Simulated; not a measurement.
Timings for Cu3Sn2: PBE, CCSD(T) and more

Cu3Sn2 has 5 atoms, and is taken here with a charge of +1 and with spin multiplicity 1. A run at the CCSD(T)/def2-SVP level (145 basis functions) needed 68 s, on 4 threads of an Arm Neoverse V1, building on an earlier run. Every run below took under five minutes.

Neighbour distances: Sn–Sn 3.02 Å, Cu–Sn 2.56 to 2.70 Å, Cu–Cu 2.47 to 2.57 Å. Single points, run with an electronic-structure code. Settings: no search from other starts; core potential; started from an earlier run. Each one ran with 4 threads of an Arm Neoverse V1.

Method     Basis                      Energy (hartree)  Correlation energy (hartree)  HOMO–LUMO gap (eV)  Wall time  Notes
PBE-D4     def2-TZVP (235 functions)  −5349.38917       –                             0.86                7.0 s      also forces
r²SCAN-D4  def2-TZVP (235 functions)  −5350.21396       –                             1.04                12 s
B3LYP-D4   def2-TZVP (235 functions)  −5350.38200       –                             1.97                13 s
PBE0-D4    def2-TZVP (235 functions)  −5349.36265       –                             2.29                14 s
ωB97M-V    def2-TZVP (235 functions)  −5349.69738       –                             5.70                38 s
MP2        def2-TZVP (235 functions)  −5345.31269       −1.96374                      –                   16 s       35 frozen orbitals
CCSD(T)    def2-SVP (145 functions)   −5343.78509       −1.12803                      –                   68 s       35 frozen orbitals

No ratio to PBE-D4/def2-TZVP is drawn for the higher levels, since the runs differ in settings.

The CCSD(T)/def2-SVP run was launched with:
    dft run in.yaml --threads 4 --pin off --events-out ev --progress --plain --max-ram 4787MiB

Each time is the wall time of a single run on a shared host, where other jobs can slow it. The program was a development build of December 2026, and later builds may differ in speed. Results belong to these settings; their convergence is not shown here.
